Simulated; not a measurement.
# Timings for Ba5: PBE, CCSD(T) and more

Ba5 has 5 atoms, and is taken here with a charge of +1 and with spin multiplicity 2. A run at the CCSD(T)/def2-SVP level (150 basis functions) finished in 10 min, on 4 threads of an Intel Xeon at 2.5 GHz, building on an earlier run.

Neighbour distances: Ba–Ba 4.40 to 4.48 Å. Single points, run with an electronic-structure code. Settings: unrestricted; no search from other starts; core potential; started from an earlier run. Each run used 4 threads of an Intel Xeon at 2.5 GHz.

| Method | Basis | Energy (hartree) | Correlation energy (hartree) | Wall time | Notes |
| --- | --- | --- | --- | --- | --- |
| LDA | def2-TZVP (200 functions) | −126.89146 | – | 8.5 s |  |
| PBE | def2-TZVP (200 functions) | −127.33390 | – | 78 s | also forces |
| B97M-V | def2-TZVP (200 functions) | −127.29240 | – | 58 s |  |
| r²SCAN | def2-TZVP (200 functions) | −127.26812 | – | 75 s |  |
| LC-ωPBE | def2-TZVP (200 functions) | −127.29157 | – | 69 s |  |
| PBE0 | def2-TZVP (200 functions) | −127.22091 | – | 2.9 min |  |
| MP2 | def2-TZVP (200 functions) | −126.17191 | −0.77007 | 35 s | no frozen orbitals |
| CCSD(T) | def2-SVP (150 functions) | −125.92537 | −0.65215 | 10 min | no frozen orbitals |

No ratio to PBE/def2-TZVP is drawn for the higher levels, since the runs differ in settings. ⟨S²⟩ of the unrestricted determinant reaches 3.29, against 0.75 for a pure spin state. The T1 diagnostic reaches 0.081, so coupled cluster is less dependable here than usual.

The CCSD(T)/def2-SVP run was launched with `dft run in.yaml --threads 4 --pin off --events-out ev --progress --plain --max-ram 4787MiB`.

Times are wall-clock times, each measured once on a host shared with other jobs, which makes it rough. The times of the program are those of a development build of December 2026. Results belong to these settings; their convergence is not shown here.
